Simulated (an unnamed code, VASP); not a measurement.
AuGeAs at 2 levels of theory: results, times and hardware

The system is a crystal of composition AuGeAs. A relaxation of cell and atoms at the r²SCAN+rVV10 level (6 atoms, 6×6×4 k mesh) took 48 s in the unnamed code, on 2 threads of an Arm Neoverse V2.

Starting cell: 6 atoms, space group P6_3/mmc, edges of 4.362, 4.362 and 7.160 Å, angles of 90°, 90° and 120°, 19.66 Å³ per atom. Relaxation of cell and atoms, computed with the unnamed code. Settings: plane waves to 500 eV with PAW; a 6×6×4 k mesh; no spin polarisation. r²SCAN+rVV10 took 48 s on 2 threads of an Arm Neoverse V2. Result: relaxed volume 20.17 Å³/atom, no gap.

The cell is the same as at the start above. Single point with forces and stress, run with VASP 6.6.1. Settings: plane waves to 500 eV with PAW (As, Au, Ge_d); a 6×6×2 k mesh; no spin polarisation; PBEsol. Result: no gap, pressure 0.0 GPa.

The r²SCAN+rVV10 run was launched with:
    dft run input.yaml --threads 2 --pin off --max-ram 2211MiB --backend cpu --events-out ev --progress --plain --runs-dir out

Times are wall-clock times, each measured once on a shared host, where other jobs can slow it. The times of the unnamed code are those of a development build of December 2026. The results hold for the settings shown, and need not be converged.
